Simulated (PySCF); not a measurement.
# C8H5FOS: results and run times by method

C8H5FOS (SMILES Oc1sc2ccccc2c1F) has 16 atoms, and is taken here as neutral and with spin multiplicity 1. An NMR calculation at the PBE0/pcSseg-1 level (219 basis functions) finished in 61 s in PySCF, on 1 thread of an Arm Neoverse N1. Every run below took under five minutes.

Neighbour distances include: C–S 1.75 Å, C–F 1.35 Å, C–O 1.34 Å, C–C 1.36 to 1.43 Å. NMR calculations, computed with PySCF 2.14.0 (with in-house routines). Settings: pcSseg-1 (219 functions); density fitting. Each one ran with 1 thread of an Arm Neoverse N1.

| Method | Mean C shielding (ppm) | Mean H shielding (ppm) | HOMO–LUMO gap (eV) | Wall time | Notes |
| --- | --- | --- | --- | --- | --- |
| KT2 | 62.2 | 24.43 | 3.70 | 46 s | continuum solvent, dimethylsulfoxide |
| PBE0 | 53.4 | 24.21 | 5.45 | 61 s | continuum solvent, methanol |

No ratio is drawn from the two times, since the runs differ in settings.

Each time is the wall time of a single run on a host shared with other jobs, which makes it rough. The results hold for the settings shown, and need not be converged.
